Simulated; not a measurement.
# Timings for Sr3SnF2: PBE and r²SCAN

The system is a crystal of composition Sr3SnF2. A run at the r²SCAN level (6 atoms, 10×10×10 k mesh) needed 58 s, on 1 thread of an Intel Xeon Platinum 8488C (Sapphire Rapids). Every run below took under a minute.

Starting cell: 6 atoms, space group I4/mmm, edges of 8.807 Å, angles of 154.2°, 154.2° and 36.9°, 21.60 Å³ per atom. Relaxation of cell and atoms, run with an electronic-structure code. Settings: plane waves to 420 eV with PAW; a 4×4×4 k mesh; no spin polarisation. PBE took 33 s on 1 thread of an Intel Xeon Platinum 8488C (Sapphire Rapids). Result: relaxed volume 31.79 Å³/atom, no gap.

Another cell: 6 atoms, space group I4/mmm, edges of 7.000 Å, angles of 137.6°, 137.6° and 61.6°, 25.72 Å³ per atom. Single point with forces and stress, run with an electronic-structure code. Settings: plane waves to 500 eV with PAW; a 10×10×10 k mesh; no spin polarisation. r²SCAN took 58 s on 1 thread of an Intel Xeon Platinum 8488C (Sapphire Rapids). Result: no gap, pressure −1.2 GPa, largest force 0.061 eV/Å.

The r²SCAN run was launched with `dft run input.yaml --threads 1 --pin off --max-ram 2560MiB --backend cpu --events-out ev --progress --plain --runs-dir out`.

Each time is the wall time of a single run on a host shared with other jobs, which makes it rough. The times of the program are those of a development build of December 2026. The 4×4×4 mesh is coarse, and a denser one would cost more. Results belong to these settings; their convergence is not shown here.
